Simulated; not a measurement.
# C2H2KLi: results and run times by method

C2H2KLi (SMILES C=[C+][Li-][K]) has 6 atoms, and is taken here as neutral and with spin multiplicity 3, which need not be its ground state. A run at the r²SCAN-D4/def2-SVP level (71 basis functions) needed 5.4 s, on 1 thread of an Arm Neoverse V1. Every run below took under ten seconds.

Neighbour distances: K–Li 3.11 Å, C–C 1.31 Å, Li–C 1.92 Å, C–H 1.10 Å. Single points, computed with an electronic-structure code. Settings: unrestricted. Each one ran with 1 thread of an Arm Neoverse V1.
- r²SCAN-D4 (def2-SVP, 71 functions; no search from other starts): 5.4 s; energy −684.52349 hartree
- HF (STO-3G, 30 functions): 0.42 s; energy −676.30503 hartree

No ratio is drawn from the two times, since the runs differ in settings. ⟨S²⟩ of the unrestricted determinant reaches 2.30, against 2.00 for a pure spin state.

The r²SCAN-D4/def2-SVP run was launched with `dft run input.yaml --threads 1 --pin off --max-ram 2610MiB --events-out events.jsonl --progress --plain --runs-dir runs`.

Each time is the wall time of a single run on a shared host, where other jobs can slow it. The times of the program are those of a development build of December 2026. Unless noted, its times include a search for a lower state from other starts. Results belong to these settings; their convergence is not shown here.
